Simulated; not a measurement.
# C5H4: results and run times by method

C5H4 (SMILES C=C=C1C=C1) has 9 atoms, and is taken here as neutral and with spin multiplicity 1. A run at the CCSD(T)/def2-TZVPP level (211 basis functions) finished in 34 s, on 2 threads of an Intel Xeon 6975P-C (Granite Rapids).

Neighbour distances: C–C 1.29 to 1.45 Å, C–H 1.08 to 1.09 Å. Single points, computed with an electronic-structure code. Hardware for each run: 2 threads of an Intel Xeon 6975P-C (Granite Rapids).

| Method | Basis | Energy (hartree) | Correlation energy (hartree) | HOMO–LUMO gap (eV) | Dipole (D) | Wall time | Notes |
| --- | --- | --- | --- | --- | --- | --- | --- |
| LDA | def2-TZVPP (211 functions) | −191.04472 | – | 3.07 | – | 1.1 s |  |
| revPBE-D4 | def2-TZVPP (211 functions) | −192.81203 | – | 3.18 | – | 1.4 s |  |
| B97M-V | def2-TZVPP (211 functions) | −192.84736 | – | 3.64 | – | 5.0 s |  |
| r²SCAN-D4 | def2-TZVPP (211 functions) | −192.71934 | – | 3.53 | 2.40 | 3.0 s | also forces |
| HSE06-D4 | def2-TZVPP (211 functions) | −192.59126 | – | 4.51 | – | 1.9 s |  |
| LC-ωPBE | def2-TZVPP (211 functions) | −192.68369 | – | 10.33 | – | 1.6 s |  |
| PBE0-D4 | def2-TZVPP (211 functions) | −192.60269 | – | 5.30 | – | 2.2 s |  |
| PBE-QIDH | def2-TZVPP (211 functions) | −192.55490 | – | – | – | 3.3 s | 5 frozen orbitals |
| MP2 | def2-QZVPP (405 functions) | −192.38593 | −0.81404 | – | – | 18 s | 5 frozen orbitals |
| RPA@PBE | def2-TZVPP (211 functions) | −192.75006 | −1.23049 | – | – | 3.4 s | 5 frozen orbitals |
| CCSD(T) | def2-TZVPP (211 functions) | −192.39655 | −0.83260 | – | – | 34 s | 5 frozen orbitals |

At the same numerical settings on the same kind of machine, PBE-QIDH/def2-TZVPP took about 3.1 times as long as LDA/def2-TZVPP, RPA@PBE/def2-TZVPP about 3.2 times and CCSD(T)/def2-TZVPP about 32 times. No ratio to LDA/def2-TZVPP is drawn for r²SCAN-D4/def2-TZVPP or MP2/def2-QZVPP, since the runs differ in settings.

The CCSD(T)/def2-TZVPP run was launched with `dft run in.yaml --threads 2 --pin off --events-out ev --progress --plain --max-ram 4352MiB`.

Times are wall-clock times, each measured once on a host shared with other jobs, which makes it rough. The times of the program are those of a development build of December 2026. Unless noted, its times include a search for a lower state from other starts. The results hold for the settings shown, and need not be converged.
